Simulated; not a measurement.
# Timings for CaGaBH2: r²SCAN, PBE0 and more

CaGaBH2 (SMILES [BH2-]1[Ca][Ga+]1) has 5 atoms, and is taken here as neutral and with spin multiplicity 3, which need not be its ground state. A run at the PBE0/def2-TZVPD level (145 basis functions) took 17 s, on 2 threads of an Arm Neoverse V1. Every run below took under a minute.

Neighbour distances: Ca–Ga 2.85 Å, Ga–B 2.15 Å, Ca–B 2.60 Å, B–H 1.20 to 1.22 Å. Single points, run with an electronic-structure code. Settings: unrestricted. Hardware for each run: 2 threads of an Arm Neoverse V1.

| Method | Basis | Energy (hartree) | Wall time | Notes |
| --- | --- | --- | --- | --- |
| r²SCAN-D4 | def2-SVP (80 functions) | −2627.99651 | 3.9 s | no search from other starts |
| HF | STO-3G (38 functions) | −2596.43141 | 4.8 s |  |

No ratio is drawn from the two times, since the runs differ in settings. ⟨S²⟩ of the unrestricted determinant reaches 2.86, against 2.00 for a pure spin state.

Another geometry was used too. Neighbour distances: Ca–Ga 3.04 Å, Ga–B 2.13 Å, Ca–B 2.59 Å, B–H 1.21 Å. Single point, run with an electronic-structure code. Settings: def2-TZVPD (145 functions); unrestricted. PBE0 took 17 s on 2 threads of an Arm Neoverse V1. Result: energy −2627.94110 hartree.

The PBE0/def2-TZVPD run was launched with `dft run input.yaml --threads 2 --pin off --max-ram 4350MiB --events-out events.jsonl --progress --plain --runs-dir runs`.

Each time is the wall time of a single run on a host shared with other jobs, which makes it rough. The program was a development build of December 2026, and later builds may differ in speed. Unless noted, its times include a search for a lower state from other starts. The results hold for the settings shown, and need not be converged.
